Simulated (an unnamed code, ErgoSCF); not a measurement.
# InH2F at 3 levels of theory: results, times and hardware

InH2F has 4 atoms, and is taken here with a charge of −1 and with spin multiplicity 2. A run at the MP2/def2-QZVPD level (220 basis functions) needed 87 s in the unnamed code, on 2 threads of an Intel Xeon at 2.5 GHz (Skylake/Cascade Lake). Every run below took under five minutes.

Neighbour distances: In–F 1.95 Å, In–H 1.69 Å. Single points, run with ErgoSCF 3.8. Settings: unrestricted. Each one ran with 1 thread of an Arm Neoverse V2.

| Method | Basis | Energy (hartree) | Wall time |
| --- | --- | --- | --- |
| HF | 3-21G (44 functions) | −5814.77124 | 10 s |
| PBE0 | STO-3G (34 functions) | −5783.89980 | 6.9 s |

No cost ratio is given, since the runs differ in settings.

Another geometry was used too. Neighbour distances: In–F 1.96 Å, In–H 1.70 Å. Single point, run with the unnamed code. Settings: def2-QZVPD (220 functions); unrestricted; core potential. MP2 (5 frozen orbitals) took 87 s on 2 threads of an Intel Xeon at 2.5 GHz (Skylake/Cascade Lake). Result: energy −290.64291 hartree, correlation energy −0.77726 hartree.

The MP2/def2-QZVPD run was launched with `dft run input.yaml --threads 2 --pin off --max-ram 5400MiB --backend cpu --events-out ev --progress --plain --runs-dir out`.

Times are wall-clock times, each measured once on a shared host, where other jobs can slow it. The unnamed code was a development build of December 2026, and later builds may differ in speed. Unless noted, its times include a search for a lower state from other starts. The results hold for the settings shown, and need not be converged.
